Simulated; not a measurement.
# The cost of calculations on C2H7AlO

C2H7AlO has 11 atoms, and is taken here with a charge of +1 and with spin multiplicity 2. A run at the PBE0-DH/pcseg-2 level (222 basis functions) finished in 41 s, on 2 threads of an Arm Neoverse V1. Every run below took under five minutes.

Neighbour distances include: Al–O 1.96 Å, Al–C 1.95 Å, C–O 1.54 Å, C–C 1.50 Å. Single points with forces, run with an electronic-structure code. Settings: unrestricted; density fitting. Each one ran with 2 threads of an Arm Neoverse V1.

| Method | Basis | Energy (hartree) | Wall time | Notes |
| --- | --- | --- | --- | --- |
| B3LYP5 | aug-cc-pVTZ (349 functions) | −398.14165 | 61 s | scalar-relativistic |
| PBE0-DH | pcseg-2 (222 functions) | −397.46271 | 41 s | 8 frozen orbitals |

No ratio is drawn from the two times, since the runs differ in settings.

The PBE0-DH/pcseg-2 run was launched with `dft run in.yaml --threads 2 --pin off --events-out ev --progress --plain --max-ram 4352MiB`.

Times are wall-clock times, each measured once on a host shared with other jobs, which makes it rough. The program was a development build of December 2026, and later builds may differ in speed. Unless noted, its times include a search for a lower state from other starts. The results hold for the settings shown, and need not be converged.
